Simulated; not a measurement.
# The cost of calculations on NaW32S64

The system is a supercell of composition NaW32S64. A run at the HSE06 level (97 atoms, 1×1×1 shifted k mesh) needed 1.9 min, on one NVIDIA H100 GPU and 5 threads of an AMD EPYC 7R13 (Zen 3), building on an earlier run. Every run below took under five minutes.

Cell: 97 atoms, edges of 12.508, 12.508 and 12.165 Å, angles of 90°, 90° and 120°, 16.99 Å³ per atom. Single points with forces, computed with an electronic-structure code. Settings: spin-polarised; total moment held. Hardware for each run: one NVIDIA H100 GPU and 5 threads of an AMD EPYC 7R13 (Zen 3).
- PBE (plane waves to 420 eV with PAW (an earlier set); 2×2×2 shifted mesh; started from an earlier run; also populations, field gradients and analysis of states): 46 s; no gap, largest force 0.071 eV/Å, net moment 1.00 μB
- r²SCAN (plane waves to 500 eV with PAW (an earlier set); 1×1×1 shifted mesh): 27 s; gap 0.03 eV, largest force 0.308 eV/Å, net moment 1.00 μB
- HSE06 (plane waves to 420 eV with PAW (an earlier set); 1×1×1 shifted mesh; started from an earlier run; also populations, field gradients and analysis of states): 1.9 min; largest force 0.521 eV/Å

No ratio to PBE is drawn for r²SCAN or HSE06, since the runs differ in settings. At one k point in this cell, the results of HSE06 may be off. A busy host probably lengthened the run of r²SCAN.

Times are wall-clock times, each measured once on a host shared with other jobs, which makes it rough. Other jobs may have used the GPU too. The program was a development build of December 2026, and later builds may differ in speed. With spin, its times can include a search for a lower state. Gaps lie between the cell's highest filled and lowest empty level on the k mesh. Results belong to these settings; their convergence is not shown here.
